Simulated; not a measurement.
# C2H4BFO at 11 levels of theory: results, times and hardware

C2H4BFO (SMILES CC1(F)BO1) has 9 atoms, and is taken here as neutral and with spin multiplicity 1. A run at the CCSD(T)/def2-TZVPP level (211 basis functions) finished in 2.2 min, on 2 threads of an Arm Neoverse V1.

Neighbour distances include: C–F 1.36 Å, C–O 1.46 Å, B–O 1.34 Å, C–C 1.49 Å. Single points, computed with an electronic-structure code. Each one ran with 2 threads of an Arm Neoverse V1.

| Method | Basis | Energy (hartree) | Correlation energy (hartree) | HOMO–LUMO gap (eV) | Dipole (D) | Wall time | Notes |
| --- | --- | --- | --- | --- | --- | --- | --- |
| BLYP-D4 | def2-TZVPP (211 functions) | −278.58760 | – | 4.79 | – | 2.6 s |  |
| revPBE-D4 | def2-TZVPP (211 functions) | −278.57392 | – | 4.79 | – | 2.5 s |  |
| B97M-V | def2-TZVPP (211 functions) | −278.59759 | – | 5.41 | – | 12 s |  |
| r²SCAN-D4 | def2-TZVPP (211 functions) | −278.50228 | – | 5.36 | 1.90 | 6.0 s | also forces |
| BHLYP-D4 | def2-TZVPP (211 functions) | −278.51089 | – | 9.57 | – | 3.5 s |  |
| HSE06-D4 | def2-TZVPP (211 functions) | −278.32681 | – | 6.40 | – | 3.3 s |  |
| PBE0-D4 | def2-TZVPP (211 functions) | −278.34077 | – | 7.20 | – | 3.2 s |  |
| B2PLYP | def2-TZVPP (211 functions) | −278.44423 | – | – | – | 6.5 s | 5 frozen orbitals |
| MP2 | def2-QZVPP (405 functions) | −278.14612 | −0.98118 | – | – | 24 s | 5 frozen orbitals |
| RPA@PBE | def2-TZVPP (211 functions) | −278.53258 | −1.43641 | – | – | 7.0 s | 5 frozen orbitals |
| CCSD(T) | def2-TZVPP (211 functions) | −278.12208 | −0.96978 | – | – | 2.2 min | 5 frozen orbitals |

At the same numerical settings on the same kind of machine, B2PLYP/def2-TZVPP took about 2.5 times as long as BLYP-D4/def2-TZVPP, RPA@PBE/def2-TZVPP about 2.7 times and CCSD(T)/def2-TZVPP about 51 times. No ratio to BLYP-D4/def2-TZVPP is drawn for r²SCAN-D4/def2-TZVPP or MP2/def2-QZVPP, since the runs differ in settings.

The CCSD(T)/def2-TZVPP run was launched with `dft run in.yaml --threads 2 --pin off --events-out ev --progress --plain --max-ram 4352MiB`.

Each time is the wall time of a single run on a host shared with other jobs, which makes it rough. The program was a development build of December 2026, and later builds may differ in speed. Unless noted, its times include a search for a lower state from other starts. Results belong to these settings; their convergence is not shown here.
